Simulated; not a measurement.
# The cost of calculations on CoGa36N36

The system is a supercell of composition CoGa36N36 with a charge of +2 per cell. A run at the r²SCAN level (73 atoms, 1×1×1 shifted k mesh) finished in 16 s, on one NVIDIA H100 GPU and 4 threads of an AMD EPYC 7R13 (Zen 3). Every run below took under a minute.

Cell: 73 atoms, edges of 9.656, 9.656 and 10.487 Å, angles of 90°, 90° and 120°, 11.60 Å³ per atom. Single point with forces, computed with an electronic-structure code. Settings: plane waves to 500 eV with PAW (an earlier set); a 1×1×1 shifted k mesh; spin-polarised; total moment held. r²SCAN took 16 s on one NVIDIA H100 GPU and 4 threads of an AMD EPYC 7R13 (Zen 3). Result: gap 0.97 eV, largest force 0.136 eV/Å, net moment 1.00 μB.

Starting cell: 73 atoms, edges of 9.656, 9.656 and 10.487 Å, angles of 90°, 90° and 120°, 11.60 Å³ per atom. Its atoms' positions may differ from those above. Relaxation of the atoms, computed with an electronic-structure code. Settings: plane waves to 420 eV with PAW (an earlier set); a 1×1×1 shifted k mesh; spin-polarised; total moment held. PBE took 52 s on one NVIDIA H100 GPU and 4 threads of an AMD EPYC 7R13 (Zen 3). Result: gap 0.47 eV, net moment 1.00 μB.

Times are wall-clock times, each measured once on a host shared with other jobs, which makes it rough. Other jobs may have used the GPU too. The program was a development build of December 2026, and later builds may differ in speed. With spin, its times can include a search for a lower state. Gaps lie between the cell's highest filled and lowest empty level on the k mesh. The 1×1×1 mesh is coarse, and a denser one would cost more. Some runs may not have reached the lowest state. The results hold for the settings shown, and need not be converged.
